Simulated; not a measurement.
# How long does PBE0 take for W4S6?

W4S6 has 10 atoms, and is taken here as neutral and with spin multiplicity 3, which need not be its ground state. A run at the PBE0-D4/def2-TZVP level (382 basis functions) needed 92 s, on 4 threads of an Arm Neoverse V1. Every run below took under five minutes.

Neighbour distances: W–W 2.47 to 2.86 Å, W–S 2.15 to 2.47 Å, S–S 2.05 Å. Single points, computed with an electronic-structure code. Settings: def2-TZVP (382 functions); unrestricted; no search from other starts; core potential. Hardware for each run: 4 threads of an Arm Neoverse V1.

| Method | Energy (hartree) | Wall time | Notes |
| --- | --- | --- | --- |
| PBE-D4 | −2657.24570 | 41 s | started from an earlier run |
| r²SCAN-D4 | −2658.01892 | 1.8 min | started from an earlier run |
| PBE0-D4 | −2657.15334 | 92 s |  |

No ratio to PBE-D4 is drawn for r²SCAN-D4 or PBE0-D4, because of different settings or a start from an earlier run.

The PBE0-D4 run was launched with `dft run in.yaml --threads 4 --pin off --events-out ev --progress --plain --max-ram 6963MiB`.

Each time is the wall time of a single run on a host shared with other jobs, which makes it rough. The program was a development build of December 2026, and later builds may differ in speed. Results belong to these settings; their convergence is not shown here.
